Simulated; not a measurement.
# BSiH5O2: results and run times by method

BSiH5O2 has 9 atoms, and is taken here as neutral and with spin multiplicity 1. A run at the r²SCAN-D4/def2-SVP level (85 basis functions) needed 1.4 s, on 2 threads of an Arm Neoverse V1. Every run below took under ten seconds.

Neighbour distances include: Si–O 1.59 to 1.73 Å, B–Si 2.30 Å, B–O 1.51 to 1.65 Å, Si–H 1.45 to 1.46 Å. Single points, computed with an electronic-structure code. Hardware for each run: 2 threads of an Arm Neoverse V1.

| Method | Basis | Energy (hartree) | Wall time | Notes |
| --- | --- | --- | --- | --- |
| r²SCAN-D4 | def2-SVP (85 functions) | −467.51800 | 1.4 s | no search from other starts |
| HF | STO-3G (29 functions) | −460.64193 | 0.12 s |  |

No ratio is drawn from the two times, since the runs differ in settings.

The r²SCAN-D4/def2-SVP run was launched with `dft run input.yaml --threads 2 --pin off --max-ram 4350MiB --events-out events.jsonl --progress --plain --runs-dir runs`.

Times are wall-clock times, each measured once on a shared host, where other jobs can slow it. The program was a development build of December 2026, and later builds may differ in speed. Unless noted, its times include a search for a lower state from other starts. Results belong to these settings; their convergence is not shown here.
